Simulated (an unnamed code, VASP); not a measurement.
# What PBE and r²SCAN cost for MnIn2O4

The system is a crystal of composition MnIn2O4. A run at the r²SCAN level (7 atoms, 5×5×5 k mesh) needed 7.7 min in VASP, with 1 MPI rank on an AMD EPYC 9R45 (Zen 5).

Cell: 7 atoms, space group I4/mmm, edges of 4.025, 4.025 and 6.771 Å, angles of 72.7°, 72.7° and 90°, 14.22 Å³ per atom. Single point with forces and stress, run with VASP 6.6.1. Settings: plane waves to 770 eV with PAW (In_d, Mn_sv, O); a 5×5×5 k mesh; no spin polarisation. r²SCAN took 7.7 min with 1 MPI rank on an AMD EPYC 9R45 (Zen 5). Result: no gap, pressure −25.1 GPa, largest force 2.737 eV/Å.

The forces show that the atoms are well away from equilibrium. The time of r²SCAN includes a first step with PBE, which took 1.9 min.

Another cell: 7 atoms, space group I4/mmm, edges of 6.642 Å, angles of 147.2°, 147.2° and 47.1°, 12.24 Å³ per atom. Single point with forces, stress, populations and fields on a grid, run with the unnamed code. Settings: plane waves to 420 eV with PAW; a 14×14×14 k mesh; spin-polarised; PBE. Result: no gap, pressure 11.9 GPa, largest force 2.694 eV/Å, net moment 3.31 μB.

The forces show that the atoms are well away from equilibrium.

Each step of the r²SCAN run was launched with `mpirun -np 1 vasp_std > vasp.out`.

Each time is the wall time of a single run on a shared host, where other jobs can slow it. The results hold for the settings shown, and need not be converged.
